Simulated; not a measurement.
# C2H7AlCl2O at 2 levels of theory: results, times and hardware

C2H7AlCl2O has 13 atoms, and is taken here as neutral and with spin multiplicity 1. A run at the r²SCAN-D4/def2-SVP level (131 basis functions) took 2.0 s, on 2 threads of an Intel Xeon 6975P-C (Granite Rapids). Every run below took under ten seconds.

Neighbour distances include: Al–Cl 2.03 to 2.04 Å, Al–O 1.90 Å, Al–C 2.00 Å, C–O 1.49 Å. No bond of normal length joins CH4 and CH3AlCl2O, which come within 2.68 Å. Single points, computed with an electronic-structure code. Each run used 2 threads of an Intel Xeon 6975P-C (Granite Rapids).

| Method | Basis | Energy (hartree) | HOMO–LUMO gap (eV) | Wall time | Notes |
| --- | --- | --- | --- | --- | --- |
| r²SCAN-D4 | def2-SVP (131 functions) | −1317.95534 | 6.47 | 2.0 s | no search from other starts |
| HF | STO-3G (49 functions) | −1301.07727 | – | 0.24 s |  |

No cost ratio is given, since the runs differ in settings.

The r²SCAN-D4/def2-SVP run was launched with `dft run input.yaml --threads 2 --pin off --max-ram 6090MiB --events-out events.jsonl --progress --plain --runs-dir runs`.

Each time is the wall time of a single run on a host shared with other jobs, which makes it rough. The program was a development build of December 2026, and later builds may differ in speed. Unless noted, its times include a search for a lower state from other starts. Results belong to these settings; their convergence is not shown here.
